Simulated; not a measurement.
Timings for CH5Al2F: r²SCAN, CCSD(T) and more

CH5Al2F (SMILES [CH3][Al]([F])[AlH2]) has 9 atoms, and is taken here as neutral and with spin multiplicity 1. A run at the CCSD(T)/def2-SVP level (89 basis functions) finished in 5.1 s, on 1 thread of an Arm Neoverse V1. Every run below took under ten seconds.

Neighbour distances include: Al–Al 2.59 Å, Al–F 1.68 Å, Al–C 1.95 Å, Al–H 1.60 Å. Single points, run with an electronic-structure code. Each one ran with 1 thread of an Arm Neoverse V1.

Method   Basis                       Energy (hartree)  Correlation energy (hartree)  Wall time  Notes
MP2      def2-TZVPP (216 functions)  −624.77837        −0.58360                      6.6 s      12 frozen orbitals
CCSD(T)  def2-SVP (89 functions)     −624.35981        −0.50899                      5.1 s      12 frozen orbitals

No ratio is drawn from the two times, since the runs differ in settings.

Another geometry was used too. Neighbour distances include: Al–Al 2.53 Å, Al–F 1.66 Å, Al–C 2.00 Å, Al–H 1.57 to 1.58 Å. Single point, run with an electronic-structure code. Settings: def2-SVP (89 functions); no search from other starts. r²SCAN-D4 took 2.6 s on 1 thread of an Arm Neoverse V1. Result: energy −625.47461 hartree.

The CCSD(T)/def2-SVP run was launched with:
    dft run input.yaml --threads 1 --pin off --max-ram 2610MiB --events-out events.jsonl --progress --plain --runs-dir runs

Times are wall-clock times, each measured once on a host shared with other jobs, which makes it rough. The times of the program are those of a development build of December 2026. Unless noted, its times include a search for a lower state from other starts. Results belong to these settings; their convergence is not shown here.
